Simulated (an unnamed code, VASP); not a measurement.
# Ni8Ge8: PBE and r²SCAN

The system is a slab of composition Ni8Ge8. A relaxation of the atoms at the r²SCAN level (16 atoms, 12×8×1 k mesh) needed 12 min in the unnamed code, on 4 threads of an AMD EPYC 9R14 (Zen 4).

Starting cell: 16 atoms, edges of 3.441, 5.784 and 24.050 Å, angles of 90°. Relaxation of the atoms, run with the unnamed code. Further output: fields on a grid. Settings: plane waves to 500 eV with PAW (an earlier set); a 12×8×1 k mesh; no spin polarisation. r²SCAN took 12 min on 4 threads of an AMD EPYC 9R14 (Zen 4). Result: no gap.

Another structure of this composition: 16 atoms, edges of 5.402, 5.846 and 19.216 Å, angles of 90°. Single point with forces and stress, run with VASP 6.6.1. Settings: plane waves to 520 eV with PAW (Ge_d, Ni); an 8×8×1 k mesh; no spin polarisation; PBE, with 4 MPI ranks on an Intel Xeon Platinum 8488C (Sapphire Rapids). Result: no gap, largest force 0.024 eV/Å.

The r²SCAN run was launched with `dft run input.yaml --threads 4 --pin off --max-ram 12288MiB --backend cpu --events-out ev --progress --plain --runs-dir out`.

Times are wall-clock times, each measured once on a shared host, where other jobs can slow it. The unnamed code was a development build of December 2026, and later builds may differ in speed. Results belong to these settings; their convergence is not shown here.
